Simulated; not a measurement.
# How long does CCSD(T) take for NaSnH2SeOF?

NaSnH2SeOF has 7 atoms, and is taken here as neutral and with spin multiplicity 1. A run at the CCSD(T)/def2-SVP level (111 basis functions) finished in 40 s, on 2 threads of an Intel Xeon at 2.5 GHz (Skylake/Cascade Lake). Every run below took under a minute.

Neighbour distances include: Sn–Se 2.72 Å, Na–Sn 3.01 Å, Sn–F 2.07 Å, Sn–O 2.11 Å. Single points, run with an electronic-structure code. Settings: core potential. Each one ran with 2 threads of an Intel Xeon at 2.5 GHz (Skylake/Cascade Lake).
- PBE0 (def2-TZVPD, 246 functions; also forces): 26 s; energy −2954.13943 hartree, HOMO–LUMO gap 5.48 eV, dipole 4.24 D
- MP2 (def2-TZVPP, 220 functions; 16 frozen orbitals): 19 s; energy −2952.05019 hartree, correlation energy −1.26800 hartree
- CCSD(T) (def2-SVP, 111 functions; 16 frozen orbitals): 40 s; energy −2950.96054 hartree, correlation energy −0.76213 hartree

No ratio to PBE0/def2-TZVPD is drawn for MP2/def2-TZVPP or CCSD(T)/def2-SVP, since the runs differ in settings.

The CCSD(T)/def2-SVP run was launched with `dft run input.yaml --threads 2 --pin off --max-ram 4350MiB --events-out events.jsonl --progress --plain --runs-dir runs`.

Times are wall-clock times, each measured once on a host shared with other jobs, which makes it rough. The times of the program are those of a development build of December 2026. Unless noted, its times include a search for a lower state from other starts. Results belong to these settings; their convergence is not shown here.
